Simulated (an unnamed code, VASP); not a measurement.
# The cost of calculations on AgBr

The system is a slab of composition AgBr. A run at the HSE06 level (2 atoms, 6×6×1 k mesh) took 4.9 min in the unnamed code, on 4 threads of an Arm Neoverse N1.

Cell: 2 atoms, edges of 4.521, 4.521 and 24.600 Å, angles of 90°, 90° and 120°. Single points with forces, stress and bands on a path, run with the unnamed code. Settings: a 6×6×1 k mesh; no spin polarisation. Each one ran with 4 threads of an Arm Neoverse N1.

| Method | Basis | Gap (eV) | Wall time | Notes |
| --- | --- | --- | --- | --- |
| LDA | PAW, 420 eV | 1.42 | 4.8 s | also fields on a grid |
| PBE | PAW, 420 eV | 1.62 | 9.9 s | also fields on a grid |
| r²SCAN | PAW, 500 eV | 2.12 | 12 s |  |
| HSE06 | PAW, 420 eV | 2.97 | 4.9 min | also fields on a grid |
| PBE0 | PAW, 420 eV | 3.68 | 5.2 min |  |

On like hardware and at like settings, HSE06 took about 60 times as long as LDA. No ratio to LDA is drawn for r²SCAN or PBE0, since the runs differ in settings. From PBE to HSE06 the gap goes from 1.62 to 2.97 eV.

The cell is the same as above. Single points with forces and stress, run with VASP 6.6.1. Settings: a 6×6×1 k mesh; no spin polarisation.

| Method | Basis | Gap (eV) |
| --- | --- | --- |
| PBE | PAW (Ag, Br), 400 eV | 1.62 |
| r²SCAN | PAW (Ag, Br), 440 eV | 2.08 |
| r²SCANh | PAW (Ag, Br), 440 eV | 2.83 |

Another structure of this composition, at the start: 2 atoms, edges of 4.546, 4.546 and 24.600 Å, angles of 90°, 90° and 120°. Relaxations of the atoms and part of the cell, run with the unnamed code. Settings: a 6×6×1 k mesh; no spin polarisation. Each run used 4 threads of an Arm Neoverse N1.

| Method | Basis | Gap (eV) | Wall time | Notes |
| --- | --- | --- | --- | --- |
| PBEsol | PAW, 420 eV | 1.52 | 14 s | also fields on a grid |
| r²SCAN | PAW, 500 eV | 2.12 | 32 s |  |

No cost ratio is given, since the runs differ in settings.

The HSE06 run was launched with `dft run input.yaml --threads 4 --pin off --max-ram 5529MiB --backend cpu --events-out ev --progress --plain --runs-dir out`.

Each time is the wall time of a single run on a shared host, where other jobs can slow it. The unnamed code was a development build of December 2026, and later builds may differ in speed. Gaps lie between the cell's highest filled and lowest empty level on the k mesh. Results belong to these settings; their convergence is not shown here.
